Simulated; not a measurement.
BH4SeO at 6 levels of theory: results, times and hardware

BH4SeO has 7 atoms, and is taken here with a charge of +1 and with spin multiplicity 1. A run at the CCSD(T)/def2-TZVPP level (166 basis functions) finished in 39 s, on 2 threads of an AMD EPYC 7R43 (Zen 3). Every run below took under a minute.

Neighbour distances include: Se–O 1.74 Å, B–Se 2.02 Å, Se–H 1.49 Å, O–H 0.97 Å. Single points, run with an electronic-structure code. Settings: def2-TZVPP (166 functions). Each run used 2 threads of an AMD EPYC 7R43 (Zen 3).

Method     Energy (hartree)  Correlation energy (hartree)  HOMO–LUMO gap (eV)  Wall time  Notes
PBE-D4     −2503.24752       –                             –                   1.8 s
r²SCAN-D4  −2503.66201       –                             –                   3.2 s
B3LYP-D4   −2503.77907       –                             –                   2.6 s
PBE0-D4    −2503.32886       –                             6.88                2.2 s
ωB97M-V    −2503.54808       –                             –                   6.5 s
CCSD(T)    −2502.09854       −0.65725                      –                   39 s       11 frozen orbitals

On like hardware and at like settings, r²SCAN-D4 took about 1.8 times as long as PBE-D4, ωB97M-V about 3.7 times and CCSD(T) about 22 times.

The CCSD(T) run was launched with:
    dft run in.yaml --threads 2 --pin off --events-out ev --progress --plain --max-ram 4352MiB

Each time is the wall time of a single run on a host shared with other jobs, which makes it rough. The program was a development build of December 2026, and later builds may differ in speed. Unless noted, its times include a search for a lower state from other starts. The results hold for the settings shown, and need not be converged.
